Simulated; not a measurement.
# The cost of calculations on Si2H2OF

Si2H2OF (SMILES O[SiH]=[Si]F) has 6 atoms, and is taken here as neutral and with spin multiplicity 2. A run at the r²SCAN-D4/def2-SVP level (74 basis functions) needed 7.5 s, on 1 thread of an Intel Xeon at 2.5 GHz (Skylake/Cascade Lake). Every run below took under ten seconds.

Neighbour distances include: Si–Si 2.25 Å, Si–F 1.71 Å, Si–O 1.64 Å, Si–H 1.47 Å. Single points, computed with an electronic-structure code. Settings: unrestricted. Each run used 1 thread of an Intel Xeon at 2.5 GHz (Skylake/Cascade Lake).

| Method | Basis | Energy (hartree) | Wall time | Notes |
| --- | --- | --- | --- | --- |
| r²SCAN-D4 | def2-SVP (74 functions) | −754.79478 | 7.5 s | no search from other starts |
| HF | STO-3G (30 functions) | −744.14363 | 2.3 s |  |

No cost ratio is given, since the runs differ in settings. A busy host probably lengthened the run of HF/STO-3G.

The r²SCAN-D4/def2-SVP run was launched with `dft run input.yaml --threads 1 --pin off --max-ram 2610MiB --events-out events.jsonl --progress --plain --runs-dir runs`.

Each time is the wall time of a single run on a shared host, where other jobs can slow it. The program was a development build of December 2026, and later builds may differ in speed. Unless noted, its times include a search for a lower state from other starts. Results belong to these settings; their convergence is not shown here.
